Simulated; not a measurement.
# CH5ClNOV: results and run times by method

CH5ClNOV (SMILES [CH3][V](=[NH])([OH])[Cl]) has 10 atoms, and is taken here as neutral and with spin multiplicity 1. A run at the CCSD(T)/def2-TZVPP level (269 basis functions) took 1.8 min, on 4 threads of an Intel Xeon 6975P-C (Granite Rapids). Every run below took under five minutes.

Neighbour distances include: V–Cl 2.17 Å, V–O 1.77 Å, V–N 1.60 Å, V–C 2.00 Å. Single points, run with an electronic-structure code. Each run used 4 threads of an Intel Xeon 6975P-C (Granite Rapids).

| Method | Basis | Energy (hartree) | Correlation energy (hartree) | HOMO–LUMO gap (eV) | Dipole (D) | Wall time | Notes |
| --- | --- | --- | --- | --- | --- | --- | --- |
| LDA | def2-TZVPP (269 functions) | −1570.53494 | – | 3.18 | – | 1.6 s |  |
| BLYP-D4 | def2-TZVPP (269 functions) | −1575.52089 | – | 3.22 | – | 2.3 s |  |
| B97M-V | def2-TZVPP (269 functions) | −1575.10865 | – | 3.70 | – | 6.5 s |  |
| r²SCAN-D4 | def2-TZVPP (269 functions) | −1575.35990 | – | 3.60 | 1.13 | 3.9 s | also forces |
| HSE06-D4 | def2-TZVPP (269 functions) | −1574.89743 | – | 4.90 | – | 3.3 s |  |
| PBE0-D4 | def2-TZVPP (269 functions) | −1574.92184 | – | 5.69 | – | 3.2 s |  |
| r²SCANh-D4 | def2-TZVPP (269 functions) | −1575.31709 | – | 4.53 | – | 4.0 s |  |
| PBE-QIDH | def2-TZVPP (269 functions) | −1574.70633 | – | – | – | 6.0 s | 13 frozen orbitals |
| MP2 | def2-QZVPP (484 functions) | −1574.14043 | −1.58750 | – | – | 27 s | 13 frozen orbitals |
| RPA@PBE | def2-TZVPP (269 functions) | −1574.58374 | −2.17813 | – | – | 6.0 s | 13 frozen orbitals |
| CCSD(T) | def2-TZVPP (269 functions) | −1574.03348 | −1.51837 | – | – | 1.8 min | 13 frozen orbitals |

On like hardware and at like settings, PBE-QIDH/def2-TZVPP took about 3.9 times as long as LDA/def2-TZVPP, RPA@PBE/def2-TZVPP about 3.9 times and CCSD(T)/def2-TZVPP about 68 times. No ratio to LDA/def2-TZVPP is drawn for r²SCAN-D4/def2-TZVPP or MP2/def2-QZVPP, since the runs differ in settings.

The CCSD(T)/def2-TZVPP run was launched with `dft run in.yaml --threads 4 --pin off --events-out ev --progress --plain --max-ram 10444MiB`.

Times are wall-clock times, each measured once on a shared host, where other jobs can slow it. The program was a development build of December 2026, and later builds may differ in speed. Unless noted, its times include a search for a lower state from other starts. The results hold for the settings shown, and need not be converged.
